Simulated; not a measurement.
# The cost of calculations on C3H8AlF

C3H8AlF (SMILES C[C](C)(F)[AlH2]) has 13 atoms, and is taken here as neutral and with spin multiplicity 1. A run at the CCSD(T)/def2-TZVPP level (278 basis functions) needed 67 s, on 4 threads of an AMD EPYC 9R45 (Zen 5). Every run below took under five minutes.

Neighbour distances include: Al–C 2.00 Å, C–F 1.42 Å, C–C 1.52 Å, Al–H 1.58 to 1.59 Å. Single points, run with an electronic-structure code. Each run used 4 threads of an AMD EPYC 9R45 (Zen 5).

| Method | Basis | Energy (hartree) | Correlation energy (hartree) | HOMO–LUMO gap (eV) | Dipole (D) | Wall time | Notes |
| --- | --- | --- | --- | --- | --- | --- | --- |
| LDA | def2-TZVPP (278 functions) | −458.64343 | – | 3.44 | – | 0.75 s |  |
| BLYP-D4 | def2-TZVPP (278 functions) | −461.41685 | – | 3.61 | – | 1.2 s |  |
| B97M-V | def2-TZVPP (278 functions) | −461.38942 | – | 4.03 | – | 4.1 s |  |
| r²SCAN-D4 | def2-TZVPP (278 functions) | −461.33073 | – | 4.15 | 1.63 | 2.2 s | also forces |
| HSE06-D4 | def2-TZVPP (278 functions) | −461.10265 | – | 4.91 | – | 1.6 s |  |
| LC-ωPBE | def2-TZVPP (278 functions) | −461.26664 | – | 10.40 | – | 1.4 s |  |
| PBE0-D4 | def2-TZVPP (278 functions) | −461.12109 | – | 5.68 | – | 1.5 s |  |
| B2PLYP | def2-TZVPP (278 functions) | −461.18723 | – | – | – | 2.8 s | 9 frozen orbitals |
| MP2 | def2-QZVPP (538 functions) | −460.62243 | −0.91915 | – | – | 11 s | 9 frozen orbitals |
| RPA@PBE | def2-TZVPP (278 functions) | −461.06267 | −1.43470 | – | – | 2.5 s | 9 frozen orbitals |
| CCSD(T) | def2-TZVPP (278 functions) | −460.62280 | −0.93660 | – | – | 67 s | 9 frozen orbitals |

At the same numerical settings on the same kind of machine, B2PLYP/def2-TZVPP took about 2.3 times as long as BLYP-D4/def2-TZVPP, RPA@PBE/def2-TZVPP about 2.1 times and CCSD(T)/def2-TZVPP about 55 times. No ratio to BLYP-D4/def2-TZVPP is drawn for r²SCAN-D4/def2-TZVPP or MP2/def2-QZVPP, since the runs differ in settings.

The CCSD(T)/def2-TZVPP run was launched with `dft run in.yaml --threads 4 --pin off --events-out ev --progress --plain --max-ram 10444MiB`.

Times are wall-clock times, each measured once on a host shared with other jobs, which makes it rough. The program was a development build of December 2026, and later builds may differ in speed. Unless noted, its times include a search for a lower state from other starts. Results belong to these settings; their convergence is not shown here.
